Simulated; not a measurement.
# The cost of calculations on NbS3

NbS3 has 4 atoms, and is taken here with a charge of −1 and with spin multiplicity 3, which need not be its ground state. A run at the RPA@PBE/def2-TZVPD level (178 basis functions) took 5.5 s, on 4 threads of an Arm Neoverse V2, building on an earlier run. Every run below took under ten seconds.

Neighbour distances: Nb–S 2.26 Å. Single points, computed with an electronic-structure code. Settings: unrestricted; no search from other starts. Hardware for each run: 4 threads of an Arm Neoverse V2.

| Method | Basis | Energy (hartree) | Correlation energy (hartree) | Wall time | Notes |
| --- | --- | --- | --- | --- | --- |
| PBE-D4 | def2-TZVPD (178 functions) | −1251.32572 | – | 3.1 s | core potential; started from an earlier run |
| revPBE-D4 | def2-TZVPD (178 functions) | −1251.65016 | – | 3.4 s | core potential; started from an earlier run |
| r²SCAN-D4 | def2-TZVPD (178 functions) | −1251.75289 | – | 8.5 s | core potential; started from an earlier run |
| HF | STO-3G (54 functions) | −4895.54469 | – | 0.50 s |  |
| B3LYP-D4 | def2-TZVPD (178 functions) | −1251.87150 | – | 5.5 s | core potential; started from an earlier run |
| HSE06-D4 | def2-TZVPD (178 functions) | −1251.34109 | – | 6.0 s | core potential; started from an earlier run |
| PBE0-D4 | def2-TZVPD (178 functions) | −1251.36269 | – | 6.0 s | core potential; started from an earlier run |
| MP2 | def2-TZVPD (178 functions) | −1250.04989 | −0.87979 | 4.8 s | 15 frozen orbitals; core potential; started from an earlier run |
| RPA@PBE | def2-TZVPD (178 functions) | −1250.48327 | −1.40326 | 5.5 s | 15 frozen orbitals; core potential; started from an earlier run |

No ratio to PBE-D4/def2-TZVPD is drawn for the higher levels, because of a start from an earlier run. The highest filled level lies above zero in at least one run, where the extra charge is then held only by the finite basis. ⟨S²⟩ of the unrestricted determinant reaches 2.44, against 2.00 for a pure spin state.

The RPA@PBE/def2-TZVPD run was launched with `dft run in.yaml --threads 4 --pin off --events-out ev --progress --plain --max-ram 3916MiB`.

Times are wall-clock times, each measured once on a host shared with other jobs, which makes it rough. The program was a development build of December 2026, and later builds may differ in speed. The results hold for the settings shown, and need not be converged.
